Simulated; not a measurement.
# The cost of calculations on LaF3

The system is a crystal of composition LaF3. A run at the HSE06 level (8 atoms, 6×6×2 k mesh) needed 35 s, on one NVIDIA H100 GPU and 2 threads of an AMD EPYC 7R13 (Zen 3). Every run below took under a minute.

Cell: 8 atoms, space group P6_3/mmc, edges of 4.159, 4.159 and 7.341 Å, angles of 90°, 90° and 120°, 13.74 Å³ per atom. Single points with forces and stress, computed with an electronic-structure code. Settings: no spin polarisation.

| Method | Basis | k mesh | Gap (eV) | Pressure (GPa) | Largest force (eV/Å) | Wall time | Hardware | Notes |
| --- | --- | --- | --- | --- | --- | --- | --- | --- |
| PBE | PAW, 420 eV | 12×12×4 | 5.91 | 2.8 | 0.064 | 8.5 s | 2 threads, AMD EPYC 7R13 (Zen 3) | also bands on a path and fields on a grid |
| r²SCAN | PAW, 500 eV | 6×6×4 | 6.76 | 0.0 | 0.000 | 8.3 s | 2 threads, Arm Neoverse V2 |  |
| HSE06 | PAW, 420 eV | 6×6×2 | 9.42 | 0.3 | 0.058 | 35 s | 1 × NVIDIA H100 + 2 threads, AMD EPYC 7R13 (Zen 3) | also bands on a path |
| PBE0 | PAW, 420 eV | 6×6×2 | 10.23 | 0.2 | 0.047 | 41 s | 1 × NVIDIA H100 + 2 threads, AMD EPYC 7R13 (Zen 3) | also bands on a path and fields on a grid |
| r²SCANh | PAW, 500 eV | 6×6×2 | 8.41 | −0.5 | 0.002 | 41 s | 1 × NVIDIA H100 + 2 threads, AMD EPYC 7R13 (Zen 3) | also bands on a path |

No ratio to PBE is drawn for the higher levels, since the runs differ in hardware and settings.

Starting cell: 8 atoms, space group P6_3/mmc, edges of 4.150, 4.150 and 7.326 Å, angles of 90°, 90° and 120°, 13.66 Å³ per atom. Relaxations of cell and atoms, computed with an electronic-structure code. Settings: a 6×6×4 k mesh; no spin polarisation. Each run used 4 threads of an AMD EPYC 9R45 (Zen 5).

| Method | Basis | Relaxed volume (Å³/atom) | Gap (eV) | Wall time | Notes |
| --- | --- | --- | --- | --- | --- |
| PBE | PAW (an earlier set), 420 eV | 14.09 | 5.81 | 5.0 s | also fields on a grid |
| r²SCAN | PAW (an earlier set), 500 eV | 13.75 | 6.76 | 7.5 s |  |

No ratio is drawn from the two times, since the runs differ in settings.

The r²SCAN (relaxation) run was launched with `dft run input.yaml --threads 4 --pin off --max-ram 10240MiB --backend cpu --events-out ev --progress --plain --runs-dir out`.

Each time is the wall time of a single run on a host shared with other jobs, which makes it rough. Other jobs may have used the GPU too. The program was a development build of December 2026, and later builds may differ in speed. Gaps are read on the k mesh, which can miss the band edges. The results hold for the settings shown, and need not be converged.
